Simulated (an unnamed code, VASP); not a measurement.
The cost of calculations on BP

The system is a periodic cell of composition BP. A run at the HSE06 level (32 atoms, 1×1×1 shifted k mesh) finished in 3.3 min in VASP, with 1 MPI rank on an Intel Xeon.

Cell: 32 atoms, space group F-43m, edges of 7.878 Å, angles of 109.5°, 11.76 Å³ per atom. Single points, run with VASP 6.6.1. Settings: no spin polarisation.

Method   Basis               k mesh         Gap (eV)  Pressure (GPa)  Wall time  Hardware                                                 Notes
PBE      PAW (B, P), 500 eV  1×1×1          1.30      1.9             76 s       1 MPI rank, Intel Xeon
r²SCAN   PAW (B, P), 620 eV  1×1×1 shifted  3.97      −1.4            3.6 min    1 MPI rank, Intel Xeon                                   symmetry off; also fields on a grid
HSE06    PAW (B, P), 420 eV  1×1×1 shifted  4.70      −3.5            3.3 min    1 MPI rank, Intel Xeon                                   PRECFOCK = Fast; symmetry off; also fields on a grid
PBE0     PAW (B, P), 420 eV  1×1×1          3.05      −1.8            2.5 min    1 MPI rank, Intel Xeon Platinum 8488C (Sapphire Rapids)  PRECFOCK = Fast; also fields on a grid
r²SCANh  PAW (B, P), 460 eV  1×1×1          2.17      −0.7            5.5 min    1 MPI rank, Intel Xeon                                   PRECFOCK = Fast; also fields on a grid

No ratio to PBE is drawn for the higher levels, since the runs differ in hardware or settings. The times of r²SCAN, HSE06, PBE0 and r²SCANh include a first step with PBE, which took 65 s, 54 s, 49 s and 55 s.

The cell is the same as above. Single points with forces and stress, run with the unnamed code. Settings: no spin polarisation.

Method  Basis                         k mesh         Gap (eV)  Pressure (GPa)  Hardware
PBE     PAW (an earlier set), 420 eV  2×2×2 shifted  2.39      0.0             8 threads, Intel Xeon Platinum 8259CL (Cascade Lake)
r²SCAN  PAW (an earlier set), 500 eV  1×1×1 shifted  3.95      −0.9            8 threads, Intel Xeon Platinum 8259CL (Cascade Lake)
r²SCAN  PAW (an earlier set), 500 eV  1×1×1 shifted  3.95      −0.9            1 × NVIDIA H100 + 2 threads, AMD EPYC 7R13 (Zen 3)

No ratio to PBE is drawn for r²SCAN (CPU) or r²SCAN (GPU), since the runs differ in hardware or settings.

Each step of the HSE06 run was launched with:
    mpirun -np 1 vasp_std > vasp.out

Times are wall-clock times, each measured once on a shared host, where other jobs can slow it. Gaps are read on the k mesh, which can miss the band edges. The 1×1×1 mesh is coarse, and a denser one would cost more. Results belong to these settings; their convergence is not shown here.
